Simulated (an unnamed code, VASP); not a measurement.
La4Co2Si4O6 at 2 levels of theory: results, times and hardware

The system is an interface cell of composition La4Co2Si4O6. A relaxation of the atoms at the r²SCAN+rVV10 level (16 atoms, 12×12×1 k mesh) finished in 7.4 min in the unnamed code, on 4 threads of an Intel Xeon Platinum 8488C (Sapphire Rapids).

Starting cell: 16 atoms, edges of 3.920, 3.920 and 29.256 Å, angles of 90°, 90° and 120°. Relaxation of the atoms, run with the unnamed code. Settings: plane waves to 500 eV with PAW (an earlier set); a 12×12×1 k mesh; no spin polarisation. r²SCAN+rVV10 took 7.4 min on 4 threads of an Intel Xeon Platinum 8488C (Sapphire Rapids). Result: no gap.

Another structure of this composition, at the start: 16 atoms, edges of 3.952, 3.952 and 29.386 Å, angles of 90°, 90° and 120°. Relaxation of the atoms, run with VASP 6.6.1. Settings: plane waves to 520 eV with PAW (Co, La, O, Si); an 8×8×1 k mesh; no spin polarisation; PBE with 1 MPI rank on an AMD EPYC (Zen 5). Result: no gap.

The r²SCAN+rVV10 run was launched with:
    dft run input.yaml --threads 4 --pin off --max-ram 11264MiB --backend cpu --events-out ev --progress --plain --runs-dir out

Each time is the wall time of a single run on a host shared with other jobs, which makes it rough. The unnamed code was a development build of December 2026, and later builds may differ in speed. Results belong to these settings; their convergence is not shown here.
